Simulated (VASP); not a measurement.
# Timings for Mg18Al36C35: PBE0 and HSE06

The system is a supercell of composition Mg18Al36C35 with a charge of +1 per cell. A run at the HSE06 level (89 atoms, 1×1×1 k mesh) needed 26 min in VASP, on one NVIDIA H100 GPU and 1 MPI rank on an AMD EPYC 7R13 (Zen 3).

Cell: 89 atoms, edges of 10.127, 10.127 and 11.549 Å, angles of 90°, 90° and 120°, 11.52 Å³ per atom. Single points with forces, stress and populations, run with VASP 6.6.1. Settings: plane waves to 520 eV with PAW (Al, C, Mg); a 1×1×1 k mesh; spin-polarised; total moment held. Each run used one NVIDIA H100 GPU and 1 MPI rank on an AMD EPYC 7R13 (Zen 3).

| Method | Largest force (eV/Å) | Net moment (μB) | Wall time | Notes |
| --- | --- | --- | --- | --- |
| HSE06 | 0.120 | 1.00 | 26 min | PRECFOCK = Fast |
| PBE0 | 0.113 | 1.00 | 16 min | PRECFOCK = Fast |

No ratio is drawn from the two times, since the runs differ in settings. The times of HSE06 and PBE0 include a first step with PBE, which took 3.6 min and 3.5 min.

Each step of the HSE06 run was launched with `mpirun -np 1 vasp_gam > vasp.out`.

Each time is the wall time of a single run on a host shared with other jobs, which makes it rough. Other jobs may have used the GPU too. The 1×1×1 mesh is coarse, and a denser one would cost more. The results hold for the settings shown, and need not be converged.
